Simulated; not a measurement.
# CH4B5N at 8 levels of theory: results, times and hardware

CH4B5N has 11 atoms, and is taken here with a charge of −2 and with spin multiplicity 1. A run at the CCSD(T)/def2-SVPD level (172 basis functions) needed 31 s, on 4 threads of an Arm Neoverse V2, building on an earlier run. Every run below took under a minute.

Neighbour distances: C–N 1.17 Å, B–C 1.54 Å, B–B 1.68 to 1.83 Å, B–H 1.22 to 1.23 Å. Single points, computed with an electronic-structure code. Settings: no search from other starts; started from an earlier run. Each run used 4 threads of an Arm Neoverse V2.

| Method | Basis | Energy (hartree) | Correlation energy (hartree) | HOMO–LUMO gap (eV) | Wall time | Notes |
| --- | --- | --- | --- | --- | --- | --- |
| LDA | def2-TZVPD (295 functions) | −217.34015 | – | 1.89 | 1.9 s |  |
| PBE-D4 | def2-TZVPD (295 functions) | −219.23106 | – | 1.65 | 3.8 s | also forces |
| r²SCAN-D4 | def2-TZVPD (295 functions) | −219.40060 | – | 2.16 | 6.0 s |  |
| B3LYP-D4 | def2-TZVPD (295 functions) | −219.55957 | – | 2.52 | 4.3 s |  |
| PBE0-D4 | def2-TZVPD (295 functions) | −219.25339 | – | 2.86 | 4.9 s |  |
| ωB97M-V | def2-TZVPD (295 functions) | −219.43219 | – | 5.17 | 14 s |  |
| MP2 | def2-TZVPD (295 functions) | −218.90303 | −0.92634 | – | 4.9 s | 7 frozen orbitals |
| CCSD(T) | def2-SVPD (172 functions) | −218.62885 | −0.88186 | – | 31 s | 7 frozen orbitals |

No ratio to PBE-D4/def2-TZVPD is drawn for the higher levels, since the runs differ in settings. The highest filled level lies above zero in at least one run, where the extra charge is then held only by the finite basis.

The CCSD(T)/def2-SVPD run was launched with `dft run in.yaml --threads 4 --pin off --events-out ev --progress --plain --max-ram 4787MiB`.

Each time is the wall time of a single run on a shared host, where other jobs can slow it. The times of the program are those of a development build of December 2026. The results hold for the settings shown, and need not be converged.
